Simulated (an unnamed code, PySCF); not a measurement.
# The cost of calculations on C6H7Br

C6H7Br (SMILES C=CC=CC=CBr) has 14 atoms, and is taken here as neutral and with spin multiplicity 1. A run at the CCSD(T)/def2-SVP level (151 basis functions) finished in 26 s in the unnamed code, on 2 threads of an Intel Xeon 6975P-C (Granite Rapids).

Neighbour distances: C–Br 1.89 Å, C–C 1.33 to 1.44 Å, C–H 1.08 Å. TDDFT calculations with polarisability and fields on a grid, run with PySCF 2.14.0 (with in-house routines). Settings: density fitting. Hardware for each run: 1 thread of an Intel Xeon 6975P-C (Granite Rapids).
- KT2 (3-21G, 90 functions; 1 singlet and 2 triplets; Tamm–Dancoff): lowest singlet excitation 4.54 eV, HOMO–LUMO gap 3.07 eV
- PBE0 (def2-SVPD, 217 functions; 6 singlets and 2 triplets): lowest singlet excitation 4.47 eV, HOMO–LUMO gap 4.65 eV

Another geometry was used too. Neighbour distances: C–Br 1.89 Å, C–C 1.35 to 1.45 Å, C–H 1.09 to 1.10 Å. Single points, run with the unnamed code. Each one ran with 2 threads of an Intel Xeon 6975P-C (Granite Rapids).
- MP2 (def2-TZVPP, 332 functions; 15 frozen orbitals): 13 s; energy −2804.96346 hartree, correlation energy −1.23597 hartree
- CCSD(T) (def2-SVP, 151 functions; 15 frozen orbitals): 26 s; energy −2804.27506 hartree, correlation energy −1.11887 hartree

No ratio is drawn from the two times, since the runs differ in settings.

Neighbour distances: C–Br 1.89 Å, C–C 1.33 to 1.44 Å, C–H 1.08 Å. Single point, run with the unnamed code. Settings: def2-SVP (151 functions); no search from other starts. r²SCAN-D4 took 2.8 s on 2 threads of an Intel Xeon 6975P-C (Granite Rapids). Result: energy −2806.31590 hartree, HOMO–LUMO gap 3.20 eV.

The CCSD(T)/def2-SVP run was launched with `dft run input.yaml --threads 2 --pin off --max-ram 5220MiB --events-out events.jsonl --progress --plain --runs-dir runs`.

Each time is the wall time of a single run on a shared host, where other jobs can slow it. The times of the unnamed code are those of a development build of December 2026. Unless noted, its times include a search for a lower state from other starts. The results hold for the settings shown, and need not be converged.
